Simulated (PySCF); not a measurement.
# Timings for C6H8O2: KT2 and PBE0

C6H8O2 (SMILES C=CC(=C)COC=O) has 16 atoms, and is taken here as neutral and with spin multiplicity 1. An NMR calculation at the PBE0/def2-SVP level (152 basis functions) finished in 15 s in PySCF, on 1 thread of an Arm Neoverse V2. Every run below took under a minute.

Neighbour distances: C–O 1.19 to 1.43 Å, C–C 1.33 to 1.51 Å, C–H 1.08 to 1.10 Å. NMR calculations, run with PySCF 2.14.0 (with in-house routines). Settings: density fitting. Hardware for each run: 1 thread of an Arm Neoverse V2.
- KT2 (STO-3G, 48 functions; also field gradients and a triplet excitation): 8.5 s; mean C shielding 139.1 ppm, mean H shielding 27.81 ppm, HOMO–LUMO gap 4.00 eV
- PBE0 (def2-SVP, 152 functions): 15 s; mean C shielding 76.2 ppm, mean H shielding 26.14 ppm, HOMO–LUMO gap 6.09 eV

No cost ratio is given, since the runs differ in settings.

Times are wall-clock times, each measured once on a host shared with other jobs, which makes it rough. The results hold for the settings shown, and need not be converged.
